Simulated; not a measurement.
# What r²SCAN and HSE06 cost for WSBr4

The system is a periodic cell of composition WSBr4. A run at the HSE06 level (24 atoms, 2×4×2 k mesh) needed 19 min, on 6 threads of an Intel Xeon 6975P-C (Granite Rapids).

Cell: 24 atoms, space group P2_1/c, edges of 10.166, 6.192 and 13.052 Å, angles of 90°, 110.6° and 90°, 32.04 Å³ per atom. Single points with forces, stress, DOS, Bader charges, populations and fields on a grid, computed with an electronic-structure code. Settings: no spin polarisation. Hardware for each run: 6 threads of an Intel Xeon 6975P-C (Granite Rapids).

| Method | Basis | k mesh | Gap (eV) | Pressure (GPa) | Largest force (eV/Å) | Wall time | Notes |
| --- | --- | --- | --- | --- | --- | --- | --- |
| r²SCAN | PAW (an earlier set), 500 eV | 4×4×2 | 1.45 | 0.0 | 0.003 | 1.7 min | also bands on a path |
| HSE06 | PAW (an earlier set), 420 eV | 2×4×2 | 2.13 | −0.2 | 0.508 | 19 min | also bands on a path |
| PBE0 | PAW (an earlier set), 420 eV | 2×4×2 | 2.86 | −0.3 | 0.541 | 5.4 min |  |

No ratio to r²SCAN is drawn for HSE06 or PBE0, since the runs differ in settings.

Starting cell: 24 atoms, space group P2_1/c, edges of 9.642, 6.024 and 12.776 Å, angles of 90°, 109.2° and 90°, 29.21 Å³ per atom. Relaxation of cell and atoms, run with an electronic-structure code. Settings: plane waves to 500 eV with PAW (an earlier set); a 4×4×2 k mesh; no spin polarisation. r²SCAN took 3.6 min on 6 threads of an Intel Xeon 6975P-C (Granite Rapids). Result: relaxed volume 32.04 Å³/atom, gap 1.45 eV.

The HSE06 run was launched with `dft run input.yaml --threads 6 --pin off --max-ram 14336MiB --backend cpu --events-out ev --progress --plain --runs-dir out`.

Times are wall-clock times, each measured once on a shared host, where other jobs can slow it. The program was a development build of December 2026, and later builds may differ in speed. Gaps are read on the k mesh, which can miss the band edges. Results belong to these settings; their convergence is not shown here.
